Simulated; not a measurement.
# Fe3Co at 3 levels of theory: results, times and hardware

The system is a crystal of composition Fe3Co. A run at the r²SCAN level (4 atoms, 20×20×6 k mesh) took 90 s, on 4 threads of an Intel Xeon 6975P-C (Granite Rapids). Every run below took under five minutes.

Cell: 4 atoms, space group Cmmm, edges of 2.466, 2.466 and 8.058 Å, angles of 90°, 90° and 109.7°, 11.53 Å³ per atom. Single points with forces, stress, bands on a path, DOS, Bader charges and populations, computed with an electronic-structure code. Settings: a 20×20×6 k mesh; spin-polarised. Each one ran with 4 threads of an Intel Xeon 6975P-C (Granite Rapids).

| Method | Basis | Gap (eV) | Pressure (GPa) | Largest force (eV/Å) | Net moment (μB) | Wall time | Notes |
| --- | --- | --- | --- | --- | --- | --- | --- |
| LDA | PAW, 420 eV | none | −17.5 | 0.011 | 9.04 | 45 s | also fields on a grid |
| PBE | PAW, 420 eV | none | 0.0 | 0.001 | 9.20 | 31 s | started from an earlier run |
| r²SCAN | PAW, 500 eV | none | −0.8 | 0.112 | 9.83 | 90 s | also fields on a grid |

No ratio to PBE is drawn for r²SCAN, since the runs differ in settings.

The r²SCAN run was launched with `dft run input.yaml --threads 4 --pin off --max-ram 8192MiB --backend cpu --events-out ev --progress --plain --runs-dir out`.

Each time is the wall time of a single run on a host shared with other jobs, which makes it rough. The times of the program are those of a development build of December 2026. With spin, its times can include a search for a lower state. Some runs may not have reached the lowest state. Results belong to these settings; their convergence is not shown here.
